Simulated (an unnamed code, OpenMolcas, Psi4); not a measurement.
# C2H5FSi at 13 levels of theory: results, times and hardware

C2H5FSi has 9 atoms, and is taken here with a charge of +1 and with spin multiplicity 2. A run at the CCSD(T)/cc-pVDZ level (85 basis functions) finished in 74 s in the unnamed code, on 1 thread of an Arm Neoverse V2.

Neighbour distances include: Si–C 1.85 Å, C–F 1.34 Å, C–C 1.32 Å, Si–H 1.49 Å. Single points, run with the unnamed code. Settings: cc-pVDZ (85 functions); unrestricted. Each one ran with 1 thread of an Arm Neoverse V2.

| Method | Energy (hartree) | Correlation energy (hartree) | Wall time | Notes |
| --- | --- | --- | --- | --- |
| PBE | −467.80702 | – | 12 s |  |
| SVWN5 | −465.60861 | – | 6.6 s |  |
| r²SCAN | −468.04260 | – | 26 s |  |
| HF | −466.65909 | – | 4.5 s |  |
| B3LYP | −468.17966 | – | 13 s |  |
| PBE0 | −467.84142 | – | 14 s |  |
| ωB97M-V | −468.05959 | – | 2.0 min |  |
| PBE-QIDH | −467.67283 | – | 18 s | 8 frozen orbitals |
| MP2 | −467.16854 | −0.50944 | 4.5 s | 8 frozen orbitals |
| RPA@PBE | −467.49573 | −0.90238 | 23 s | 8 frozen orbitals |
| CCSD(T) | −467.23606 | −0.57696 | 74 s | 8 frozen orbitals |

No ratio to PBE is drawn for the higher levels, because of different settings or searches for a lower state. MP2 gives 88 % of the correlation energy of CCSD(T).

The geometry is the same as above. Single points, computed with OpenMolcas 26.06. Settings: cc-pVDZ (85 functions). Each one ran with 1 thread of an Intel Xeon 6975P-C (Granite Rapids).

| Method | Energy (hartree) | Notes |
| --- | --- | --- |
| PBE | −467.80702 | unrestricted |
| r²SCAN | −468.04262 | unrestricted |
| HF | −466.65909 | unrestricted |
| PBE0 | −467.84142 | unrestricted |
| CCSD(T) | −467.23607 | 8 frozen orbitals; restricted open-shell |

The geometry is the same as above. Single points, computed with Psi4 1.11. Settings: cc-pVDZ (85 functions); unrestricted. Each run used 1 thread of an Intel Xeon Platinum 8559C (Emerald Rapids).

| Method | Energy (hartree) | Notes |
| --- | --- | --- |
| revPBE | −468.05000 |  |
| M06-L | −468.13957 |  |
| PBE0 | −467.84142 | also forces |

The CCSD(T) (unnamed code) run was launched with `dft run input.yaml --threads 1 --pin off --max-ram 3480MiB --events-out events.jsonl --progress --plain --runs-dir runs`.

Times are wall-clock times, each measured once on a shared host, where other jobs can slow it. The times of the unnamed code are those of a development build of December 2026. Unless noted, its times include a search for a lower state from other starts. The results hold for the settings shown, and need not be converged.
